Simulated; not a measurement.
# InAlNH3F at 3 levels of theory: results, times and hardware

InAlNH3F has 7 atoms, and is taken here as neutral and with spin multiplicity 2. A run at the CCSD(T)/def2-SVP level (87 basis functions) took 22 s, on 2 threads of an Arm Neoverse V2. Every run below took under a minute.

Neighbour distances include: In–Al 2.95 Å, In–F 2.43 Å, Al–F 1.75 Å, Al–N 1.78 Å. Single points, run with an electronic-structure code. Settings: unrestricted; core potential. Each run used 2 threads of an Arm Neoverse V2.
- PBE0 (def2-TZVPD, 203 functions; also forces): 16 s; energy −588.87792 hartree, dipole 2.26 D
- MP2 (def2-TZVPP, 196 functions; 11 frozen orbitals): 12 s; energy −587.77254 hartree, correlation energy −0.81056 hartree
- CCSD(T) (def2-SVP, 87 functions; 11 frozen orbitals): 22 s; energy −587.20441 hartree, correlation energy −0.53010 hartree

No ratio to PBE0/def2-TZVPD is drawn for MP2/def2-TZVPP or CCSD(T)/def2-SVP, since the runs differ in settings.

The CCSD(T)/def2-SVP run was launched with `dft run input.yaml --threads 2 --pin off --max-ram 4350MiB --events-out events.jsonl --progress --plain --runs-dir runs`.

Times are wall-clock times, each measured once on a host shared with other jobs, which makes it rough. The program was a development build of December 2026, and later builds may differ in speed. Unless noted, its times include a search for a lower state from other starts. Results belong to these settings; their convergence is not shown here.
